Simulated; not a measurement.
# LaOs4Sb12: results and run times by method

The system is a crystal of composition LaOs4Sb12. A relaxation of cell and atoms at the r²SCAN level (17 atoms, 6×6×6 k mesh) finished in 1.9 min, on 8 threads of an Arm Neoverse V1. Every run below took under ten minutes.

Starting cell: 17 atoms, space group Im-3, edges of 8.111 Å, angles of 109.5°, 24.17 Å³ per atom. Relaxations of cell and atoms, computed with an electronic-structure code. Settings: a 6×6×6 k mesh; no spin polarisation.

| Method | Basis | Relaxed volume (Å³/atom) | Gap (eV) | Wall time | Hardware |
| --- | --- | --- | --- | --- | --- |
| PBE | PAW, 420 eV | 24.63 | none | 6.9 min | 1 thread, Arm Neoverse V2 |
| r²SCAN | PAW, 500 eV | 24.17 | none | 1.9 min | 8 threads, Arm Neoverse V1 |

No ratio is drawn from the two times, since the runs differ in hardware and settings.

The r²SCAN run was launched with `dft run input.yaml --threads 8 --pin off --max-ram 22528MiB --backend cpu --events-out ev --progress --plain --runs-dir out`.

Each time is the wall time of a single run on a shared host, where other jobs can slow it. The program was a development build of December 2026, and later builds may differ in speed. Results belong to these settings; their convergence is not shown here.
